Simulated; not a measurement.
# GeSi2NH8Br: results and run times by method

GeSi2NH8Br (SMILES [SiH3]N[SiH]([GeH3])Br) has 13 atoms, and is taken here as neutral and with spin multiplicity 1. A run at the CCSD(T)/def2-SVP level (154 basis functions) finished in 1.8 min, on 2 threads of an Intel Xeon at 2.5 GHz (Skylake/Cascade Lake). Every run below took under five minutes.

Neighbour distances include: Si–Br 2.28 Å, Ge–Si 2.40 Å, Si–N 1.74 to 1.76 Å, Ge–H 1.54 Å. Single points, run with an electronic-structure code. Each one ran with 2 threads of an Intel Xeon at 2.5 GHz (Skylake/Cascade Lake).

| Method | Basis | Energy (hartree) | Correlation energy (hartree) | Wall time | Notes |
| --- | --- | --- | --- | --- | --- |
| MP2 | def2-TZVPP (323 functions) | −5285.90641 | −0.99803 | 42 s | 29 frozen orbitals |
| CCSD(T) | def2-SVP (154 functions) | −5284.95762 | −0.90775 | 1.8 min | 29 frozen orbitals |

No cost ratio is given, since the runs differ in settings.

Another geometry was used too. Neighbour distances include: Si–Br 2.23 Å, Ge–Si 2.32 Å, Si–N 1.72 to 1.74 Å, Ge–H 1.50 Å. Single point, computed with an electronic-structure code. Settings: def2-SVP (154 functions); no search from other starts. r²SCAN-D4 took 6.6 s on 2 threads of an Intel Xeon at 2.5 GHz (Skylake/Cascade Lake). Result: energy −5288.89649 hartree, HOMO–LUMO gap 5.69 eV.

The CCSD(T)/def2-SVP run was launched with `dft run input.yaml --threads 2 --pin off --max-ram 5220MiB --events-out events.jsonl --progress --plain --runs-dir runs`.

Times are wall-clock times, each measured once on a host shared with other jobs, which makes it rough. The program was a development build of December 2026, and later builds may differ in speed. Unless noted, its times include a search for a lower state from other starts. The results hold for the settings shown, and need not be converged.
